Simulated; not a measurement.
# CuIn31HO48: results and run times by method

The system is a supercell of composition CuIn31HO48. A run at the r²SCAN level (81 atoms, 1×1×1 k mesh) finished in 29 s, on 8 threads of an Intel Xeon Platinum 8488C (Sapphire Rapids). Every run below took under a minute.

Cell: 81 atoms, edges of 10.289 Å, angles of 90°, 13.45 Å³ per atom. Single points with forces, computed with an electronic-structure code. Settings: a 1×1×1 k mesh; spin-polarised; total moment held. Hardware for each run: 8 threads of an Intel Xeon Platinum 8488C (Sapphire Rapids).

| Method | Basis | Gap (eV) | Largest force (eV/Å) | Net moment (μB) | Wall time | Notes |
| --- | --- | --- | --- | --- | --- | --- |
| PBE | PAW (an earlier set), 420 eV | 0.22 | 0.010 | 1.00 | 6.0 s | started from an earlier run |
| r²SCAN | PAW (an earlier set), 500 eV | 0.69 | 0.606 | 1.00 | 29 s |  |

No ratio is drawn from the two times, since the runs differ in settings.

The r²SCAN run was launched with `dft run input.yaml --threads 8 --pin off --max-ram 19783MiB --backend cpu --events-out ev --progress --plain --runs-dir out`.

Times are wall-clock times, each measured once on a host shared with other jobs, which makes it rough. The program was a development build of December 2026, and later builds may differ in speed. With spin, its times can include a search for a lower state. Gaps lie between the cell's highest filled and lowest empty level on the k mesh. Results belong to these settings; their convergence is not shown here.
